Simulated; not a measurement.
# C6H18Ga2S2: results and run times by method

C6H18Ga2S2 has 28 atoms, and is taken here with a charge of +1 and with spin multiplicity 2. A run at the PBE0-D4/def2-SVP level (274 basis functions) finished in 50 s, on 4 threads of an Arm Neoverse V1. Every run below took under five minutes.

Neighbour distances: Ga–S 2.43 Å, Ga–C 1.98 Å, C–S 1.84 Å, C–H 1.11 Å. Single points, computed with an electronic-structure code. Settings: def2-SVP (274 functions); unrestricted; no search from other starts. Each run used 4 threads of an Arm Neoverse V1.
- PBE-D4 (started from an earlier run): 21 s; energy −4883.23402 hartree
- PBE0-D4: 50 s; energy −4883.42056 hartree
- r²SCANh-D4 (started from an earlier run): 66 s; energy −4884.23391 hartree

No ratio to PBE-D4 is drawn for PBE0-D4 or r²SCANh-D4, because of different settings or a start from an earlier run.

The PBE0-D4 run was launched with `dft run in.yaml --threads 4 --pin off --events-out ev --progress --plain --max-ram 6963MiB`.

Each time is the wall time of a single run on a host shared with other jobs, which makes it rough. The times of the program are those of a development build of December 2026. The results hold for the settings shown, and need not be converged.
